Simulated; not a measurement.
# MgAlSiNH2: results and run times by method

MgAlSiNH2 has 6 atoms, and is taken here as neutral and with spin multiplicity 1. A run at the B3LYP-D4/def2-TZVPP level (175 basis functions) took 29 s, on 2 threads of an AMD EPYC 7R43 (Zen 3).

Neighbour distances: Mg–Si 2.53 Å, Mg–Al 2.63 Å, Al–N 1.73 Å, Si–H 1.49 Å. Single points, run with an electronic-structure code. Settings: def2-TZVPP (175 functions). Each run used 2 threads of an AMD EPYC 7R43 (Zen 3).
- PBE-D4: 20 s; energy −787.34206 hartree
- r²SCAN-D4: 36 s; energy −787.68073 hartree
- B3LYP-D4: 29 s; energy −787.85790 hartree
- PBE0-D4: 21 s; energy −787.37062 hartree, HOMO–LUMO gap 0.74 eV
- ωB97M-V: 70 s; energy −787.66868 hartree

On like hardware and at like settings, r²SCAN-D4 took about 1.8 times as long as PBE-D4, and ωB97M-V about 3.5 times.

The B3LYP-D4 run was launched with `dft run in.yaml --threads 2 --pin off --events-out ev --progress --plain --max-ram 4352MiB`.

Times are wall-clock times, each measured once on a shared host, where other jobs can slow it. The times of the program are those of a development build of December 2026. Unless noted, its times include a search for a lower state from other starts. The results hold for the settings shown, and need not be converged.
